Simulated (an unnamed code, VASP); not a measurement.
# VCo2Al at 2 levels of theory: results, times and hardware

The system is a crystal of composition VCo2Al. A relaxation of cell and atoms at the r²SCAN level (4 atoms, 14×14×14 k mesh) finished in 71 s in the unnamed code, on 1 thread of an AMD EPYC 9R45 (Zen 5).

Starting cell: 4 atoms, space group Fm-3m, edges of 4.068 Å, angles of 60°, 11.90 Å³ per atom. Relaxation of cell and atoms, run with the unnamed code. Further output: populations. Settings: plane waves to 500 eV with PAW; a 14×14×14 k mesh; spin-polarised. r²SCAN took 71 s on 1 thread of an AMD EPYC 9R45 (Zen 5). Result: relaxed volume 11.69 Å³/atom, no gap, net moment 2.00 μB.

The cell is the same as at the start above. Single point with populations and fields on a grid, computed with VASP 6.6.1. Settings: plane waves to 600 eV with PAW (Al, Co, V_sv); a 6×6×6 k mesh; spin-polarised; PBE. Result: no gap, pressure −0.2 GPa, net moment 1.98 μB.

The r²SCAN run was launched with `dft run input.yaml --threads 1 --pin off --max-ram 2560MiB --backend cpu --events-out ev --progress --plain --runs-dir out`.

Times are wall-clock times, each measured once on a shared host, where other jobs can slow it. The unnamed code was a development build of December 2026, and later builds may differ in speed. With spin, its times can include a search for a lower state. Some runs may not have reached the lowest state. The results hold for the settings shown, and need not be converged.
